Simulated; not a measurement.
C2H8HfO3S at 8 levels of theory: results, times and hardware

C2H8HfO3S has 15 atoms, and is taken here with a charge of +1 and with spin multiplicity 2. A run at the CCSD(T)/def2-TZVPP level (365 basis functions) took 3.8 min, on one NVIDIA H100 GPU and 2 threads of an AMD EPYC 7R13 (Zen 3). Every run below took under five minutes.

Neighbour distances include: Hf–S 2.46 Å, Hf–O 1.91 to 1.93 Å, C–S 1.83 Å, C–O 1.39 Å. Single points, computed with an electronic-structure code. Settings: unrestricted; core potential. Each one ran with one NVIDIA H100 GPU and 2 threads of an AMD EPYC 7R13 (Zen 3).

Method     Basis                       Energy (hartree)  Correlation energy (hartree)  Wall time  Notes
PBE-D4     def2-TZVPP (365 functions)  −752.51247        –                             11 s
r²SCAN-D4  def2-TZVPP (365 functions)  −752.84166        –                             17 s
B3LYP-D4   def2-TZVPP (365 functions)  −753.05710        –                             7.5 s
PBE0-D4    def2-TZVPP (365 functions)  −752.51230        –                             10 s
ωB97M-V    def2-TZVPP (365 functions)  −752.77859        –                             13 s
B2PLYP     def2-TZVPP (365 functions)  −752.55057        –                             13 s       10 frozen orbitals
MP2        def2-QZVPP (676 functions)  −751.81878        −1.67458                      15 s       10 frozen orbitals
CCSD(T)    def2-TZVPP (365 functions)  −751.75441        −1.63659                      3.8 min    10 frozen orbitals

No ratio to PBE-D4/def2-TZVPP is drawn for the higher levels, because of different settings or searches for a lower state.

The CCSD(T)/def2-TZVPP run was launched with:
    dft run in.yaml --threads 2 --pin off --events-out ev --progress --plain --max-ram 22528MiB --backend cuda --devices 0, --max-vram 18GiB

Each time is the wall time of a single run on a host shared with other jobs, which makes it rough. Other jobs may have used the GPU too. The times of the program are those of a development build of December 2026. Unless noted, its times include a search for a lower state from other starts. Results belong to these settings; their convergence is not shown here.
